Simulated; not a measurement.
What PBE and CCSD(T) cost for Cs4

Cs4 has 4 atoms, and is taken here with a charge of −1 and with spin multiplicity 4, which need not be its ground state. A run at the CCSD(T)/def2-TZVPD level (128 basis functions) needed 2.1 min, on 4 threads of an Arm Neoverse V1, building on an earlier run.

Neighbour distances: Cs–Cs 5.43 to 5.92 Å. Single points, computed with an electronic-structure code. Settings: def2-TZVPD (128 functions); unrestricted; no search from other starts; core potential; started from an earlier run. Each run used 4 threads of an Arm Neoverse V1.

Method   Energy (hartree)  Correlation energy (hartree)  Wall time  Notes
BLYP     −80.47732         –                             5.5 s
PBE      −80.64863         –                             5.5 s
r²SCAN   −80.64803         –                             13 s
B3LYP    −80.64617         –                             7.0 s
LC-ωPBE  −80.68969         –                             14 s
ωB97M-V  −80.31787         –                             36 s
RPA@PBE  −80.14524         −0.73136                      7.5 s      no frozen orbitals
CCSD(T)  −79.92431         −0.48017                      2.1 min    no frozen orbitals

No ratio to PBE is drawn for the higher levels, because of different settings or a start from an earlier run. The highest filled level lies above zero in at least one run, where the extra charge is then held only by the finite basis. ⟨S²⟩ of the unrestricted determinant reaches 4.30, against 3.75 for a pure spin state. The T1 diagnostic reaches 0.056, so coupled cluster is less dependable here than usual.

The CCSD(T) run was launched with:
    dft run in.yaml --threads 4 --pin off --events-out ev --progress --plain --max-ram 3916MiB

Each time is the wall time of a single run on a host shared with other jobs, which makes it rough. The times of the program are those of a development build of December 2026. The results hold for the settings shown, and need not be converged.
